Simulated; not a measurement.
# Ga4H2O7: results and run times by method

Ga4H2O7 has 13 atoms, and is taken here with a charge of −1 and with spin multiplicity 2. A run at the PBE0-D4/def2-SVP level (236 basis functions) finished in 30 s, on 4 threads of an Arm Neoverse V2.

Neighbour distances include: Ga–Ga 2.60 to 2.92 Å, Ga–O 1.78 to 2.11 Å, O–O 1.54 Å, Ga–H 1.55 Å. Single points, computed with an electronic-structure code. Settings: def2-SVP (236 functions); unrestricted; no search from other starts. Each run used 4 threads of an Arm Neoverse V2.

| Method | Energy (hartree) | Wall time | Notes |
| --- | --- | --- | --- |
| PBE-D4 | −8224.38211 | 12 s | started from an earlier run |
| HF | −8216.95671 | 38 s | started from an earlier run |
| PBE0-D4 | −8224.48807 | 30 s |  |

No ratio to PBE-D4 is drawn for PBE0-D4, since the runs differ in settings. The highest filled level lies above zero in at least one run, where the extra charge is then held only by the finite basis.

The PBE0-D4 run was launched with `dft run in.yaml --threads 4 --pin off --events-out ev --progress --plain --max-ram 6963MiB`.

Each time is the wall time of a single run on a shared host, where other jobs can slow it. The program was a development build of December 2026, and later builds may differ in speed. Results belong to these settings; their convergence is not shown here.
